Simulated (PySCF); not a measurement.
# C7H10NO at 2 levels of theory: results, times and hardware

C7H10NO has 19 atoms, and is taken here with a charge of −1 and with spin multiplicity 3, which need not be its ground state. A run at the ωB97X-D3(BJ)/ma-def2-SVP level (212 basis functions) took 63 s in PySCF, on 1 thread of an Intel Xeon Platinum 8375C (Ice Lake). Every run below took under five minutes.

Neighbour distances: C–O 1.21 Å, C–N 1.29 to 1.34 Å, C–C 1.41 to 1.55 Å, C–H 1.09 to 1.11 Å. Single points, run with PySCF 2.14.0 (with in-house routines). Settings: unrestricted; density fitting.
- BHandHLYP (def2-SVP, 176 functions): 40 s on 1 thread of an Intel Xeon 6975P-C (Granite Rapids); energy −402.05127 hartree
- ωB97X-D3(BJ) (ma-def2-SVP, 212 functions): 63 s on 1 thread of an Intel Xeon Platinum 8375C (Ice Lake); energy −402.50241 hartree

No ratio is drawn from the two times, since the runs differ in hardware and settings. The highest filled level lies above zero in at least one run, where the extra charge is then held only by the finite basis.

Each time is the wall time of a single run on a shared host, where other jobs can slow it. Results belong to these settings; their convergence is not shown here.
